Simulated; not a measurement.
# Timings for Ti3Ta: LDA, r²SCAN and more

The system is a crystal of composition Ti3Ta. A run at the r²SCAN level (4 atoms, 7×7×7 k mesh) needed 3.0 s, on 2 threads of an AMD EPYC 7R13 (Zen 3). Every run below took under a minute.

Cell: 4 atoms, space group Pm-3m, edges of 4.133 Å, angles of 90°, 17.65 Å³ per atom. Single points with forces and stress, computed with an electronic-structure code. Settings: a 7×7×7 k mesh; no spin polarisation.
- LDA (all-electron LAPW; also bands on a path): 18 s on 2 threads of an Arm Neoverse V1; no gap, pressure −9.3 GPa
- PBEsol (all-electron LAPW; also bands on a path): 18 s on 2 threads of an Arm Neoverse V1; no gap, pressure −4.9 GPa
- r²SCAN (plane waves to 500 eV with PAW): 3.0 s on 2 threads of an AMD EPYC 7R13 (Zen 3); no gap, pressure −0.7 GPa

No ratio to LDA is drawn for r²SCAN, since the runs differ in hardware and settings.

The r²SCAN run was launched with `dft run input.yaml --threads 2 --pin off --max-ram 5632MiB --backend cpu --events-out ev --progress --plain --runs-dir out`.

Times are wall-clock times, each measured once on a shared host, where other jobs can slow it. The program was a development build of December 2026, and later builds may differ in speed. Results belong to these settings; their convergence is not shown here.
